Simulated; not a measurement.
Timings for C3H6CuF: r²SCAN and PBE0

C3H6CuF (SMILES C[C+](C)[Cu-][F]) has 11 atoms, and is taken here as neutral and with spin multiplicity 3, which need not be its ground state. A run at the PBE0/def2-TZVPD level (253 basis functions) finished in 39 s, on 2 threads of an Arm Neoverse V1.

Neighbour distances: Cu–F 1.76 Å, Cu–C 1.83 Å, C–C 1.48 Å, C–H 1.10 to 1.11 Å. Single point, run with an electronic-structure code. Settings: def2-TZVPD (253 functions); unrestricted. PBE0 took 39 s on 2 threads of an Arm Neoverse V1. Result: energy −1857.82139 hartree.

Another geometry was used too. Neighbour distances: Cu–F 1.68 Å, Cu–C 1.84 Å, C–C 1.48 Å, C–H 1.09 to 1.10 Å. Single point, computed with an electronic-structure code. Settings: def2-SVP (117 functions); unrestricted; no search from other starts. r²SCAN-D4 took 6.0 s on 2 threads of an Arm Neoverse V1. Result: energy −1857.67929 hartree.

The PBE0/def2-TZVPD run was launched with:
    dft run input.yaml --threads 2 --pin off --max-ram 4350MiB --events-out events.jsonl --progress --plain --runs-dir runs

Each time is the wall time of a single run on a host shared with other jobs, which makes it rough. The program was a development build of December 2026, and later builds may differ in speed. Unless noted, its times include a search for a lower state from other starts. Results belong to these settings; their convergence is not shown here.
